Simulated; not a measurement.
# C3H6GaN at 8 levels of theory: results, times and hardware

C3H6GaN has 11 atoms, and is taken here with a charge of +1 and with spin multiplicity 2. A run at the CCSD(T)/def2-TZVPP level (256 basis functions) finished in 30 s, on one NVIDIA H100 GPU and 2 threads of an AMD EPYC 7R13 (Zen 3). Every run below took under five minutes.

Neighbour distances: Ga–C 1.95 to 1.97 Å, C–N 1.15 Å, C–H 1.09 Å. Single points, computed with an electronic-structure code. Settings: unrestricted.

| Method | Basis | Energy (hartree) | Correlation energy (hartree) | Wall time | Hardware | Notes |
| --- | --- | --- | --- | --- | --- | --- |
| PBE-D4 | def2-TZVPP (256 functions) | −2096.72232 | – | 25 s | 2 threads, AMD EPYC 7R13 (Zen 3) |  |
| r²SCAN-D4 | def2-TZVPP (256 functions) | −2097.11927 | – | 39 s | 2 threads, AMD EPYC 7R13 (Zen 3) |  |
| B3LYP-D4 | def2-TZVPP (256 functions) | −2097.29658 | – | 25 s | 2 threads, AMD EPYC 7R13 (Zen 3) |  |
| PBE0-D4 | def2-TZVPP (256 functions) | −2096.76446 | – | 27 s | 2 threads, AMD EPYC 7R13 (Zen 3) |  |
| ωB97M-V | def2-TZVPP (256 functions) | −2097.03578 | – | 67 s | 2 threads, AMD EPYC 7R13 (Zen 3) |  |
| B2PLYP | def2-TZVPP (256 functions) | −2096.71131 | – | 37 s | 2 threads, AMD EPYC 7R13 (Zen 3) | 13 frozen orbitals |
| MP2 | def2-QZVPP (497 functions) | −2095.72645 | −1.16416 | 17 s | 1 × NVIDIA H100 + 2 threads, AMD EPYC 7R13 (Zen 3) | 13 frozen orbitals |
| CCSD(T) | def2-TZVPP (256 functions) | −2095.46693 | −0.95212 | 30 s | 1 × NVIDIA H100 + 2 threads, AMD EPYC 7R13 (Zen 3) | 13 frozen orbitals |

No ratio to PBE-D4/def2-TZVPP is drawn for the higher levels, because of different hardware or settings or searches for a lower state.

The CCSD(T)/def2-TZVPP run was launched with `dft run in.yaml --threads 2 --pin off --events-out ev --progress --plain --max-ram 32768MiB --backend cuda --devices 0, --max-vram 18GiB`.

Times are wall-clock times, each measured once on a host shared with other jobs, which makes it rough. Other jobs may have used the GPU too. The times of the program are those of a development build of December 2026. Unless noted, its times include a search for a lower state from other starts. The results hold for the settings shown, and need not be converged.
